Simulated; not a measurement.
# What PBE and RPA@PBE cost for MoH4S5

MoH4S5 has 10 atoms, and is taken here with a charge of −1 and with spin multiplicity 2. A run at the RPA@PBE/def2-TZVPD level (306 basis functions) finished in 26 s, on 4 threads of an Arm Neoverse V2, building on an earlier run. Every run below took under a minute.

Neighbour distances: Mo–S 2.11 to 2.41 Å, S–H 1.35 to 1.36 Å. Single points, run with an electronic-structure code. Settings: unrestricted; no search from other starts. Each one ran with 4 threads of an Arm Neoverse V2.

| Method | Basis | Energy (hartree) | Correlation energy (hartree) | Wall time | Notes |
| --- | --- | --- | --- | --- | --- |
| PBE-D4 | def2-TZVPD (306 functions) | −2061.13047 | – | 14 s | core potential; started from an earlier run |
| r²SCAN-D4 | def2-TZVPD (306 functions) | −2061.84365 | – | 28 s | core potential; started from an earlier run |
| HF | STO-3G (76 functions) | −5904.27363 | – | 2.4 s |  |
| B3LYP-D4 | def2-TZVPD (306 functions) | −2062.05929 | – | 21 s | core potential; started from an earlier run |
| LC-ωPBE | def2-TZVPD (306 functions) | −2061.32728 | – | 29 s | core potential; started from an earlier run |
| PBE0-D4 | def2-TZVPD (306 functions) | −2061.22784 | – | 22 s | core potential; started from an earlier run; also forces |
| MP2 | def2-TZVPD (306 functions) | −2059.16984 | −1.39429 | 31 s | 25 frozen orbitals; core potential; started from an earlier run |
| RPA@PBE | def2-TZVPD (306 functions) | −2059.82889 | −2.16995 | 26 s | 25 frozen orbitals; core potential; started from an earlier run |

No ratio to PBE-D4/def2-TZVPD is drawn for the higher levels, because of different settings or a start from an earlier run. ⟨S²⟩ of the unrestricted determinant reaches 1.39, against 0.75 for a pure spin state.

The RPA@PBE/def2-TZVPD run was launched with `dft run in.yaml --threads 4 --pin off --events-out ev --progress --plain --max-ram 4787MiB`.

Each time is the wall time of a single run on a shared host, where other jobs can slow it. The program was a development build of December 2026, and later builds may differ in speed. Results belong to these settings; their convergence is not shown here.
